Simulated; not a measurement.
# C5H3BClN: results and run times by method

C5H3BClN (SMILES N#CC1=CC=CB1Cl) has 11 atoms, and is taken here as neutral and with spin multiplicity 1. A run at the CCSD(T)/def2-SVP level (131 basis functions) finished in 11 s, on 2 threads of an Intel Xeon 6975P-C (Granite Rapids). Every run below took under a minute.

Neighbour distances include: B–Cl 1.73 Å, C–N 1.17 Å, C–C 1.35 to 1.50 Å, B–C 1.57 to 1.60 Å. Single points, run with an electronic-structure code. Each run used 2 threads of an Intel Xeon 6975P-C (Granite Rapids).
- PBE0 (def2-SVPD, 191 functions; also forces): 4.8 s; energy −731.31777 hartree, HOMO–LUMO gap 3.57 eV, dipole 5.20 D
- MP2 (def2-TZVPP, 301 functions; 12 frozen orbitals): 9.6 s; energy −731.05179 hartree, correlation energy −1.22594 hartree
- CCSD(T) (def2-SVP, 131 functions; 12 frozen orbitals): 11 s; energy −730.45357 hartree, correlation energy −1.08327 hartree

No ratio to PBE0/def2-SVPD is drawn for MP2/def2-TZVPP or CCSD(T)/def2-SVP, since the runs differ in settings.

Another geometry was used too. Neighbour distances include: B–Cl 1.67 Å, C–N 1.15 Å, C–C 1.34 to 1.47 Å, B–C 1.58 to 1.60 Å. Single point, run with an electronic-structure code. Settings: def2-SVP (131 functions); no search from other starts. r²SCAN-D4 took 1.5 s on 2 threads of an Intel Xeon 6975P-C (Granite Rapids). Result: energy −731.58650 hartree, HOMO–LUMO gap 1.97 eV.

The CCSD(T)/def2-SVP run was launched with `dft run input.yaml --threads 2 --pin off --max-ram 5220MiB --events-out events.jsonl --progress --plain --runs-dir runs`.

Times are wall-clock times, each measured once on a host shared with other jobs, which makes it rough. The times of the program are those of a development build of December 2026. Unless noted, its times include a search for a lower state from other starts. Results belong to these settings; their convergence is not shown here.
